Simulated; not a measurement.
# C2H3SSi at 6 levels of theory: results, times and hardware

C2H3SSi has 7 atoms, and is taken here with a charge of −1 and with spin multiplicity 1. A run at the CCSD(T)/def2-TZVPPD level (224 basis functions) took 95 s, on 2 threads of an Arm Neoverse V2.

Neighbour distances include: C–S 1.71 Å, Si–C 1.67 Å, C–C 1.33 Å, Si–H 1.49 Å. Single points, computed with an electronic-structure code. Settings: def2-TZVPPD (224 functions). Hardware for each run: 2 threads of an Arm Neoverse V2.

| Method | Energy (hartree) | Correlation energy (hartree) | HOMO–LUMO gap (eV) | Wall time | Notes |
| --- | --- | --- | --- | --- | --- |
| PBE-D4 | −765.30293 | – | – | 3.2 s |  |
| r²SCAN-D4 | −765.61526 | – | – | 7.5 s |  |
| B3LYP-D4 | −765.76827 | – | – | 4.5 s |  |
| PBE0-D4 | −765.35793 | – | 3.91 | 4.4 s |  |
| ωB97M-V | −765.63150 | – | – | 14 s |  |
| CCSD(T) | −764.61649 | −0.69508 | – | 95 s | 12 frozen orbitals |

With matching settings and hardware, r²SCAN-D4 took about 2.3 times as long as PBE-D4, ωB97M-V about 4.2 times and CCSD(T) about 30 times.

The CCSD(T) run was launched with `dft run in.yaml --threads 2 --pin off --events-out ev --progress --plain --max-ram 4352MiB`.

Each time is the wall time of a single run on a host shared with other jobs, which makes it rough. The times of the program are those of a development build of December 2026. Unless noted, its times include a search for a lower state from other starts. The results hold for the settings shown, and need not be converged.
